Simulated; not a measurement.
# The cost of calculations on Si2H3O2Cl

Si2H3O2Cl (SMILES [O][SiH2]O[SiH+]Cl) has 8 atoms, and is taken here with a charge of +1 and with spin multiplicity 2. A run at the r²SCAN-D4/def2-SVP level (97 basis functions) took 2.7 s, on 2 threads of an Intel Xeon Platinum 8375C (Ice Lake). Every run below took under ten seconds.

Neighbour distances: Si–Cl 1.93 Å, Si–O 1.51 to 1.75 Å, Si–H 1.44 to 1.50 Å. Single points, run with an electronic-structure code. Settings: unrestricted. Each run used 2 threads of an Intel Xeon Platinum 8375C (Ice Lake).
- r²SCAN-D4 (def2-SVP, 97 functions; no search from other starts): 2.7 s; energy −1190.57909 hartree
- HF (STO-3G, 40 functions): 1.1 s; energy −1175.04038 hartree

No ratio is drawn from the two times, since the runs differ in settings.

The r²SCAN-D4/def2-SVP run was launched with `dft run input.yaml --threads 2 --pin off --max-ram 4350MiB --events-out events.jsonl --progress --plain --runs-dir runs`.

Each time is the wall time of a single run on a host shared with other jobs, which makes it rough. The times of the program are those of a development build of December 2026. Unless noted, its times include a search for a lower state from other starts. Results belong to these settings; their convergence is not shown here.
